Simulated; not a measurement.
# The cost of calculations on CH5BSi2

CH5BSi2 has 9 atoms, and is taken here as neutral and with spin multiplicity 1. A run at the CCSD(T)/def2-TZVPP level (216 basis functions) finished in 2.7 min, on 2 threads of an AMD EPYC 7571. Every run below took under five minutes.

Neighbour distances include: Si–Si 2.38 Å, Si–C 1.78 Å, B–Si 2.11 to 2.35 Å, B–C 1.49 Å. Single points, computed with an electronic-structure code. Settings: def2-TZVPP (216 functions). Each run used 2 threads of an AMD EPYC 7571.

| Method | Energy (hartree) | Correlation energy (hartree) | HOMO–LUMO gap (eV) | Wall time | Notes |
| --- | --- | --- | --- | --- | --- |
| PBE-D4 | −644.51172 | – | – | 8.0 s |  |
| r²SCAN-D4 | −644.80174 | – | – | 14 s |  |
| B3LYP-D4 | −644.95343 | – | – | 9.0 s |  |
| PBE0-D4 | −644.57213 | – | 4.75 | 11 s |  |
| ωB97M-V | −644.81177 | – | – | 28 s |  |
| CCSD(T) | −643.83676 | −0.59093 | – | 2.7 min | 12 frozen orbitals |

On like hardware and at like settings, r²SCAN-D4 took about 1.7 times as long as PBE-D4, ωB97M-V about 3.5 times and CCSD(T) about 20 times.

The CCSD(T) run was launched with `dft run in.yaml --threads 2 --pin off --events-out ev --progress --plain --max-ram 4352MiB`.

Each time is the wall time of a single run on a host shared with other jobs, which makes it rough. The program was a development build of December 2026, and later builds may differ in speed. Unless noted, its times include a search for a lower state from other starts. The results hold for the settings shown, and need not be converged.
